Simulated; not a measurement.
# Timings for BSnSiH3: HF and r²SCAN

BSnSiH3 (SMILES B=[Si]=[SnH2]) has 6 atoms, and is taken here as neutral and with spin multiplicity 3, which need not be its ground state. A run at the r²SCAN-D4/def2-SVP level (73 basis functions) needed 2.3 s, on 2 threads of an Arm Neoverse V1. Every run below took under ten seconds.

Neighbour distances: Sn–Si 2.56 Å, B–Si 1.84 Å, Sn–H 1.85 Å, B–H 1.16 Å. Single points, computed with an electronic-structure code. Settings: unrestricted. Each one ran with 2 threads of an Arm Neoverse V1.

| Method | Basis | Energy (hartree) | Wall time | Notes |
| --- | --- | --- | --- | --- |
| r²SCAN-D4 | def2-SVP (73 functions) | −530.20837 | 2.3 s | no search from other starts; core potential |
| HF | STO-3G (44 functions) | −6274.78049 | 1.8 s |  |

No cost ratio is given, since the runs differ in settings.

The r²SCAN-D4/def2-SVP run was launched with `dft run input.yaml --threads 2 --pin off --max-ram 4350MiB --events-out events.jsonl --progress --plain --runs-dir runs`.

Each time is the wall time of a single run on a shared host, where other jobs can slow it. The program was a development build of December 2026, and later builds may differ in speed. Unless noted, its times include a search for a lower state from other starts. The results hold for the settings shown, and need not be converged.
